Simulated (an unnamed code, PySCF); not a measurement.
# Timings for C3H10Si2: BLYP, CCSD(T) and more

C3H10Si2 (SMILES C[SiH2]C=C[SiH3]) has 15 atoms, and is taken here as neutral and with spin multiplicity 1. A run at the CCSD(T)/def2-TZVPP level (317 basis functions) needed 6.1 min in the unnamed code, on 4 threads of an Intel Xeon Platinum 8581C (Emerald Rapids). Every run below took under ten minutes.

Neighbour distances: Si–C 1.86 to 1.87 Å, C–C 1.34 Å, Si–H 1.49 Å, C–H 1.09 Å. Single points, run with the unnamed code. Hardware for each run: 4 threads of an Intel Xeon Platinum 8581C (Emerald Rapids).

| Method | Basis | Energy (hartree) | Correlation energy (hartree) | HOMO–LUMO gap (eV) | Dipole (D) | Wall time | Notes |
| --- | --- | --- | --- | --- | --- | --- | --- |
| BLYP-D4 | def2-TZVPP (317 functions) | −699.30917 | – | 4.96 | – | 1.7 s |  |
| revPBE-D4 | def2-TZVPP (317 functions) | −699.23901 | – | 4.98 | – | 1.8 s |  |
| B97M-V | def2-TZVPP (317 functions) | −699.22187 | – | 5.38 | – | 6.0 s |  |
| r²SCAN-D4 | def2-TZVPP (317 functions) | −699.23566 | – | 5.35 | 0.92 | 3.4 s | also forces |
| HSE06-D4 | def2-TZVPP (317 functions) | −698.95339 | – | 6.25 | – | 3.2 s |  |
| PBE0-D4 | def2-TZVPP (317 functions) | −698.97529 | – | 7.02 | – | 2.7 s |  |
| r²SCAN0-D4 | def2-TZVPP (317 functions) | −699.21953 | – | 7.27 | – | 3.6 s |  |
| B2PLYP | def2-TZVPP (317 functions) | −699.00523 | – | – | – | 5.5 s | 13 frozen orbitals |
| MP2 | def2-QZVPP (611 functions) | −698.17439 | −0.80452 | – | – | 25 s | 13 frozen orbitals |
| RPA@PBE | def2-TZVPP (317 functions) | −698.63965 | −1.35614 | – | – | 4.5 s | 13 frozen orbitals |
| CCSD(T) | def2-TZVPP (317 functions) | −698.20410 | −0.85780 | – | – | 6.1 min | 13 frozen orbitals |

On like hardware and at like settings, B2PLYP/def2-TZVPP took about 3.2 times as long as BLYP-D4/def2-TZVPP, RPA@PBE/def2-TZVPP about 2.7 times and CCSD(T)/def2-TZVPP about 210 times. No ratio to BLYP-D4/def2-TZVPP is drawn for r²SCAN-D4/def2-TZVPP or MP2/def2-QZVPP, since the runs differ in settings.

Another geometry was used too. Neighbour distances: Si–C 1.87 to 1.88 Å, C–C 1.35 Å, Si–H 1.49 to 1.50 Å, C–H 1.10 Å. NMR calculation, run with PySCF 2.14.0 (with in-house routines). Settings: pcSseg-1 (149 functions); density fitting; PBE0. Result: mean C shielding 80.9 ppm, mean H shielding 27.66 ppm, HOMO–LUMO gap 7.04 eV.

The CCSD(T)/def2-TZVPP run was launched with `dft run in.yaml --threads 4 --pin off --events-out ev --progress --plain --max-ram 10444MiB`.

Each time is the wall time of a single run on a host shared with other jobs, which makes it rough. The unnamed code was a development build of December 2026, and later builds may differ in speed. Unless noted, its times include a search for a lower state from other starts. The results hold for the settings shown, and need not be converged.
